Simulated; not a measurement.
# BSiH6S: results and run times by method

BSiH6S has 9 atoms, and is taken here with a charge of +1 and with spin multiplicity 1. A run at the CCSD(T)/def2-TZVPP level (199 basis functions) finished in 44 s, on 2 threads of an Arm Neoverse V1.

Neighbour distances: B–Si 2.06 Å, S–H 1.34 to 1.39 Å, Si–H 1.49 Å. No bond of normal length joins BSiH3 and H3S, which come within 2.81 Å. Single points, computed with an electronic-structure code. Settings: def2-TZVPP (199 functions). Each one ran with 2 threads of an Arm Neoverse V1.

| Method | Energy (hartree) | Correlation energy (hartree) | HOMO–LUMO gap (eV) | Wall time | Notes |
| --- | --- | --- | --- | --- | --- |
| PBE-D4 | −715.33478 | – | – | 2.1 s |  |
| r²SCAN-D4 | −715.62440 | – | – | 4.5 s |  |
| B3LYP-D4 | −715.76577 | – | – | 2.6 s |  |
| PBE0-D4 | −715.40313 | – | 3.69 | 2.8 s |  |
| ωB97M-V | −715.62547 | – | – | 9.5 s |  |
| CCSD(T) | −714.71396 | −0.47485 | – | 44 s | 11 frozen orbitals |

At the same numerical settings on the same kind of machine, r²SCAN-D4 took about 2.1 times as long as PBE-D4, ωB97M-V about 4.5 times and CCSD(T) about 21 times.

The CCSD(T) run was launched with `dft run in.yaml --threads 2 --pin off --events-out ev --progress --plain --max-ram 4352MiB`.

Times are wall-clock times, each measured once on a host shared with other jobs, which makes it rough. The times of the program are those of a development build of December 2026. Unless noted, its times include a search for a lower state from other starts. Results belong to these settings; their convergence is not shown here.
